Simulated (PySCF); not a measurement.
# C5H11OS at 2 levels of theory: results, times and hardware

C5H11OS (SMILES COCC(C)(C)[S-]) has 18 atoms, and is taken here with a charge of −1 and with spin multiplicity 1. A TDDFT calculation at the PBE0/def2-SVPD level (238 basis functions) finished in 29 s in PySCF, on 1 thread of an AMD EPYC 9R14 (Zen 4). Every run below took under a minute.

Neighbour distances: C–S 1.82 Å, C–O 1.39 to 1.43 Å, C–C 1.53 Å, C–H 1.09 to 1.10 Å. TDDFT calculations with polarisability, run with PySCF 2.14.0 (with in-house routines). Settings: density fitting. Hardware for each run: 1 thread of an AMD EPYC 9R14 (Zen 4).
- HCTH407 (def2-SVP, 157 functions; 3 singlets and 5 triplets; Tamm–Dancoff): 19 s; lowest singlet excitation 2.45 eV, HOMO–LUMO gap 2.44 eV
- PBE0 (def2-SVPD, 238 functions; 6 singlets and 2 triplets; also fields on a grid): 29 s; lowest singlet excitation 3.21 eV, HOMO–LUMO gap 3.85 eV

No cost ratio is given, since the runs differ in settings.

Each time is the wall time of a single run on a shared host, where other jobs can slow it. The results hold for the settings shown, and need not be converged.
